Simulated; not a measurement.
# What PBE0 and CCSD(T) cost for CHF2Ge

CHF2Ge has 5 atoms, and is taken here with a charge of +1 and with spin multiplicity 1. A run at the CCSD(T)/def2-TZVPP level (155 basis functions) took 29 s, on 1 thread of an Intel Xeon 6975P-C (Granite Rapids). Every run below took under a minute.

Neighbour distances: Ge–F 2.11 Å, Ge–C 2.03 Å, C–F 1.31 to 1.49 Å, C–H 1.09 Å. Single points, run with an electronic-structure code. Each run used 1 thread of an Intel Xeon 6975P-C (Granite Rapids).

| Method | Basis | Energy (hartree) | Correlation energy (hartree) | HOMO–LUMO gap (eV) | Wall time | Notes |
| --- | --- | --- | --- | --- | --- | --- |
| PBE0 | def2-TZVPD (180 functions) | −2314.64686 | – | 4.37 | 3.9 s | also forces |
| CCSD(T) | def2-TZVPP (155 functions) | −2313.35842 | −0.89939 | – | 29 s | 12 frozen orbitals |

No ratio is drawn from the two times, since the runs differ in settings.

The CCSD(T)/def2-TZVPP run was launched with `dft run input.yaml --threads 1 --pin off --max-ram 2610MiB --events-out events.jsonl --progress --plain --runs-dir runs`.

Times are wall-clock times, each measured once on a shared host, where other jobs can slow it. The times of the program are those of a development build of December 2026. Unless noted, its times include a search for a lower state from other starts. The results hold for the settings shown, and need not be converged.
